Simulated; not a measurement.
Timings for CH7InMgSi: HF and r²SCAN

CH7InMgSi has 11 atoms, and is taken here as neutral and with spin multiplicity 1. A run at the r²SCAN-D4/def2-SVP level (111 basis functions) took 3.3 s, on 2 threads of an Arm Neoverse V1.

Neighbour distances include: Mg–Si 2.53 Å, Si–C 1.92 Å, Si–H 1.51 Å, Mg–H 1.58 Å. No bond of normal length joins CH5MgSi, In, H and H, which come within 2.28 Å. Single points, run with an electronic-structure code. Hardware for each run: 2 threads of an Arm Neoverse V1.

Method     Basis                     Energy (hartree)  Wall time  Notes
r²SCAN-D4  def2-SVP (111 functions)  −721.71445        3.3 s      no search from other starts; core potential
HF         STO-3G (57 functions)     −6206.80295       0.50 s

No cost ratio is given, since the runs differ in settings.

The r²SCAN-D4/def2-SVP run was launched with:
    dft run input.yaml --threads 2 --pin off --max-ram 4350MiB --events-out events.jsonl --progress --plain --runs-dir runs

Times are wall-clock times, each measured once on a shared host, where other jobs can slow it. The times of the program are those of a development build of December 2026. Unless noted, its times include a search for a lower state from other starts. The results hold for the settings shown, and need not be converged.
